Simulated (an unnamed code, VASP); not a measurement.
# How long does HSE06 take for SnGe7?

The system is a crystal of composition SnGe7. A run at the HSE06 level (16 atoms, 3×3×3 k mesh) took 63 s in the unnamed code, on 12 threads of an Intel Xeon Platinum 8259CL (Cascade Lake).

Cell: 16 atoms, space group R-3m, edges of 8.078, 8.078 and 8.077 Å, angles of 60°, 23.29 Å³ per atom. Single points with analysis of states, run with the unnamed code. Settings: a 3×3×3 k mesh; no spin polarisation. Hardware for each run: 12 threads of an Intel Xeon Platinum 8259CL (Cascade Lake).
- r²SCAN (plane waves to 500 eV with PAW): 6.1 s; gap 0.09 eV
- HSE06 (plane waves to 420 eV with PAW): 63 s; gap 0.10 eV

No cost ratio is given, since the runs differ in settings.

The cell is the same as above. Single points with forces and stress, computed with VASP 6.6.1. Settings: no spin polarisation. Each run used 1 MPI rank on an Intel Xeon.
- LDA (plane waves to 500 eV with PAW (Ge_d, Sn_d); 4×4×4 mesh; also fields on a grid): gap 0.12 eV, pressure 1.1 GPa, largest force 0.004 eV/Å
- r²SCAN (plane waves to 550 eV with PAW (Ge_d, Sn_d); 3×3×3 mesh): gap 0.09 eV, pressure 3.5 GPa, largest force 0.111 eV/Å

The HSE06 run was launched with `dft run input.yaml --threads 12 --pin off --max-ram 28672MiB --backend cpu --events-out ev --progress --plain --runs-dir out`.

Times are wall-clock times, each measured once on a host shared with other jobs, which makes it rough. The unnamed code was a development build of December 2026, and later builds may differ in speed. Gaps are read on the k mesh, which can miss the band edges. The results hold for the settings shown, and need not be converged.
